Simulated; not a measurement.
Timings for K32HF32: r²SCAN and HSE06

The system is a supercell of composition K32HF32. A run at the HSE06 level (65 atoms, 1×1×1 shifted k mesh) took 58 s, on one NVIDIA H100 GPU and 4 threads of an AMD EPYC 7R13 (Zen 3). Every run below took under a minute.

Cell: 65 atoms, edges of 10.612 Å, angles of 90°, 18.39 Å³ per atom. Single points with forces, populations and analysis of states, run with an electronic-structure code. Settings: a 1×1×1 shifted k mesh; spin-polarised; symmetry off. Each run used one NVIDIA H100 GPU and 4 threads of an AMD EPYC 7R13 (Zen 3).

Method  Basis        Gap (eV)  Largest force (eV/Å)  Net moment (μB)  Wall time  Notes
r²SCAN  PAW, 500 eV  3.95      0.015                 1.00             13 s       also fields on a grid
HSE06   PAW, 420 eV  5.28      0.024                 1.00             58 s

No cost ratio is given, since the runs differ in settings.

The HSE06 run was launched with:
    dft run in.yaml --threads 4 --pin off --max-ram 42750MiB --runs-dir r --events-out ev --progress --plain --backend cuda --devices 0, --max-vram 37GiB

Each time is the wall time of a single run on a shared host, where other jobs can slow it. Other jobs may have used the GPU too. The program was a development build of December 2026, and later builds may differ in speed. With spin, its times can include a search for a lower state. Gaps lie between the cell's highest filled and lowest empty level on the k mesh. The results hold for the settings shown, and need not be converged.
